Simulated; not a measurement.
# What r²SCAN and CCSD(T) cost for C3H4BBrN2

C3H4BBrN2 (SMILES Bn1cc(Br)cn1) has 11 atoms, and is taken here as neutral and with spin multiplicity 1. A run at the CCSD(T)/def2-SVP level (136 basis functions) took 74 s, on 2 threads of an Intel Xeon at 2.5 GHz (Skylake/Cascade Lake). Every run below took under five minutes.

Neighbour distances include: C–Br 1.87 Å, N–N 1.38 Å, C–N 1.31 to 1.38 Å, C–C 1.37 to 1.43 Å. Single points, computed with an electronic-structure code. Each run used 2 threads of an Intel Xeon at 2.5 GHz (Skylake/Cascade Lake).

| Method | Basis | Energy (hartree) | Correlation energy (hartree) | Wall time | Notes |
| --- | --- | --- | --- | --- | --- |
| MP2 | def2-TZVPP (290 functions) | −2823.24998 | −1.24591 | 33 s | 15 frozen orbitals |
| CCSD(T) | def2-SVP (136 functions) | −2822.50553 | −1.09811 | 74 s | 15 frozen orbitals |

No cost ratio is given, since the runs differ in settings.

Another geometry was used too. Neighbour distances include: C–Br 1.88 Å, N–N 1.36 Å, C–N 1.30 to 1.37 Å, C–C 1.36 to 1.42 Å. Single point, computed with an electronic-structure code. Settings: def2-SVP (136 functions); no search from other starts. r²SCAN-D4 took 4.8 s on 2 threads of an Intel Xeon at 2.5 GHz (Skylake/Cascade Lake). Result: energy −2824.57043 hartree, HOMO–LUMO gap 3.97 eV.

The CCSD(T)/def2-SVP run was launched with `dft run input.yaml --threads 2 --pin off --max-ram 5220MiB --events-out events.jsonl --progress --plain --runs-dir runs`.

Times are wall-clock times, each measured once on a shared host, where other jobs can slow it. The program was a development build of December 2026, and later builds may differ in speed. Unless noted, its times include a search for a lower state from other starts. Results belong to these settings; their convergence is not shown here.
